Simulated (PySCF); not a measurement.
# The cost of calculations on C11H17OP

C11H17OP (SMILES CCP(=O)(CC)Cc1ccccc1) has 30 atoms, and is taken here as neutral and with spin multiplicity 1. An NMR calculation at the PBE0/pcSseg-2 level (713 basis functions) needed 80 s in PySCF, on 2 threads of an Arm Neoverse V2. Every run below took under five minutes.

Neighbour distances: P–O 1.50 Å, C–P 1.82 to 1.85 Å, C–C 1.39 to 1.52 Å, C–H 1.09 to 1.10 Å. NMR calculations, computed with PySCF 2.14.0 (with in-house routines). Settings: pcSseg-2 (713 functions); density fitting. Hardware for each run: 2 threads of an Arm Neoverse V2.

| Method | Mean C shielding (ppm) | Mean H shielding (ppm) | HOMO–LUMO gap (eV) | Wall time |
| --- | --- | --- | --- | --- |
| KT3 | 102.7 | 28.09 | 4.33 | 51 s |
| PBE0 | 99.4 | 27.92 | 6.27 | 80 s |

No ratio is drawn from the two times, since the runs differ in settings.

Each time is the wall time of a single run on a shared host, where other jobs can slow it. Results belong to these settings; their convergence is not shown here.
